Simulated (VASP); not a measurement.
# ZrSi2 at 3 levels of theory: results, times and hardware

The system is a crystal of composition ZrSi2. A run at the r²SCAN level (3 atoms, 14×14×14 k mesh) took 21 min in VASP, with 1 MPI rank on an AMD EPYC 9R14 (Zen 4).

Cell: 3 atoms, space group I4/mmm, edges of 5.141 Å, angles of 142.7°, 142.7° and 53.8°, 16.52 Å³ per atom. Single points with forces and stress, computed with VASP 6.6.1. Settings: plane waves to 520 eV with PAW (Si, Zr_sv); a 14×14×14 k mesh; no spin polarisation.

| Method | Gap (eV) | Pressure (GPa) | Largest force (eV/Å) | Wall time | Hardware |
| --- | --- | --- | --- | --- | --- |
| PBE | none | 0.0 | 0.001 | 3.3 min | 1 MPI rank, AMD EPYC 9R45 (Zen 5) |
| PBEsol | none | −3.4 | 0.046 | 3.6 min | 1 MPI rank, AMD EPYC 9R45 (Zen 5) |
| r²SCAN | none | −1.0 | 0.084 | 21 min | 1 MPI rank, AMD EPYC 9R14 (Zen 4) |

No ratio to PBE is drawn for r²SCAN, since the runs differ in hardware. The time of r²SCAN includes a first step with PBE, which took 4.6 min.

Each step of the r²SCAN run was launched with `mpirun -np 1 vasp_std > vasp.out`.

Each time is the wall time of a single run on a host shared with other jobs, which makes it rough. The results hold for the settings shown, and need not be converged.
